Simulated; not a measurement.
# How long does r²SCAN take for SiNH2O?

SiNH2O (SMILES [N-]=[SiH]O) has 5 atoms, and is taken here with a charge of −1 and with spin multiplicity 1. A run at the r²SCAN-D4/def2-SVPD level (83 basis functions) took 5.5 s, on 2 threads of an Intel Xeon at 2.5 GHz (Skylake/Cascade Lake). Every run below took under ten seconds.

Neighbour distances: Si–O 1.74 Å, Si–N 1.57 Å, Si–H 1.50 Å, O–H 0.95 Å. Single points, computed with an electronic-structure code. Each run used 2 threads of an Intel Xeon at 2.5 GHz (Skylake/Cascade Lake).
- r²SCAN-D4 (def2-SVPD, 83 functions; no search from other starts): 5.5 s; energy −420.39323 hartree
- HF (STO-3G, 21 functions): 1.1 s; energy −414.02409 hartree

No ratio is drawn from the two times, since the runs differ in settings. A busy host probably lengthened the run of r²SCAN-D4/def2-SVPD.

The r²SCAN-D4/def2-SVPD run was launched with `dft run input.yaml --threads 2 --pin off --max-ram 4350MiB --events-out events.jsonl --progress --plain --runs-dir runs`.

Each time is the wall time of a single run on a shared host, where other jobs can slow it. The times of the program are those of a development build of December 2026. Unless noted, its times include a search for a lower state from other starts. Results belong to these settings; their convergence is not shown here.
